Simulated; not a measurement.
# How long does HSE06 take for MgZr31O64?

The system is a supercell of composition MgZr31O64. A relaxation of the atoms at the HSE06 level (96 atoms, 1×1×1 shifted k mesh) needed 4.4 min, on one NVIDIA GB200 GPU and 8 threads of an Arm Neoverse V2. Every run below took under five minutes.

Cell: 96 atoms, edges of 10.241, 10.241 and 10.568 Å, angles of 90°, 11.55 Å³ per atom. Single points with forces, computed with an electronic-structure code. Settings: a 1×1×1 k mesh; no spin polarisation. Each one ran with 8 threads of an Arm Neoverse V2.

| Method | Basis | Gap (eV) | Largest force (eV/Å) | Wall time | Notes |
| --- | --- | --- | --- | --- | --- |
| PBE | PAW (an earlier set), 420 eV | 0.24 | 0.031 | 6.2 s | started from an earlier run |
| r²SCAN | PAW (an earlier set), 500 eV | 0.24 | 0.084 | 23 s |  |

No ratio is drawn from the two times, since the runs differ in settings.

Another structure of this composition, at the start: 96 atoms, edges of 10.256, 10.423 and 10.590 Å, angles of 90°, 99.6° and 90°, 11.63 Å³ per atom. Relaxation of the atoms, computed with an electronic-structure code. Further output: populations and analysis of states. Settings: plane waves to 420 eV with PAW; a 1×1×1 shifted k mesh; spin-polarised; symmetry off. HSE06 took 4.4 min on one NVIDIA GB200 GPU and 8 threads of an Arm Neoverse V2. Result: gap 1.54 eV.

At one k point in this cell, the results of HSE06 may be off.

The HSE06 run was launched with `dft run in.yaml --threads 8 --pin off --max-ram 118750MiB --runs-dir r --events-out ev --progress --plain --backend cuda --devices 0, --max-vram 170GiB`.

Times are wall-clock times, each measured once on a host shared with other jobs, which makes it rough. Other jobs may have used the GPU too. The program was a development build of December 2026, and later builds may differ in speed. With spin, its times can include a search for a lower state. Gaps lie between the cell's highest filled and lowest empty level on the k mesh. Some runs may not have reached the lowest state. The results hold for the settings shown, and need not be converged.
